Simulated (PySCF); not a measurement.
# The cost of calculations on C7H8O2

C7H8O2 (SMILES O=C(O)C12CC=CC1C2) has 17 atoms, and is taken here as neutral and with spin multiplicity 1. A TDDFT calculation at the PBE0/def2-SVPD level (250 basis functions) needed 66 s in PySCF, on 1 thread of an Arm Neoverse V1. Every run below took under five minutes.

Neighbour distances: C–O 1.21 to 1.35 Å, C–C 1.33 to 1.53 Å, O–H 0.97 Å, C–H 1.08 to 1.09 Å. TDDFT calculations with polarisability, computed with PySCF 2.14.0 (with in-house routines). Settings: density fitting. Each run used 1 thread of an Arm Neoverse V1.
- B97-2 (def2-SVP, 166 functions; 1 singlet): 22 s; lowest singlet excitation 5.80 eV, HOMO–LUMO gap 6.73 eV
- PBE0 (def2-SVPD, 250 functions; 6 singlets and 2 triplets; also fields on a grid): 66 s; lowest singlet excitation 5.72 eV, HOMO–LUMO gap 6.87 eV

No ratio is drawn from the two times, since the runs differ in settings.

Each time is the wall time of a single run on a shared host, where other jobs can slow it. Results belong to these settings; their convergence is not shown here.
